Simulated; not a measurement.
# What HF and r²SCAN cost for CH2FLiOTe

CH2FLiOTe has 7 atoms, and is taken here as neutral and with spin multiplicity 1. A run at the r²SCAN-D4/def2-SVP level (87 basis functions) needed 6.0 s, on 1 thread of an Intel Xeon at 2.5 GHz (Skylake/Cascade Lake). Every run below took under ten seconds.

Neighbour distances include: Te–F 2.08 Å, C–Te 2.33 Å, Li–Te 3.07 Å, C–O 1.29 Å. Single points, computed with an electronic-structure code. Hardware for each run: 1 thread of an Intel Xeon at 2.5 GHz (Skylake/Cascade Lake).
- r²SCAN-D4 (def2-SVP, 87 functions; no search from other starts; core potential): 6.0 s; energy −489.78430 hartree
- HF (STO-3G, 49 functions): 2.2 s; energy −6764.94709 hartree

No cost ratio is given, since the runs differ in settings.

The r²SCAN-D4/def2-SVP run was launched with `dft run input.yaml --threads 1 --pin off --max-ram 2610MiB --events-out events.jsonl --progress --plain --runs-dir runs`.

Times are wall-clock times, each measured once on a shared host, where other jobs can slow it. The times of the program are those of a development build of December 2026. Unless noted, its times include a search for a lower state from other starts. The results hold for the settings shown, and need not be converged.
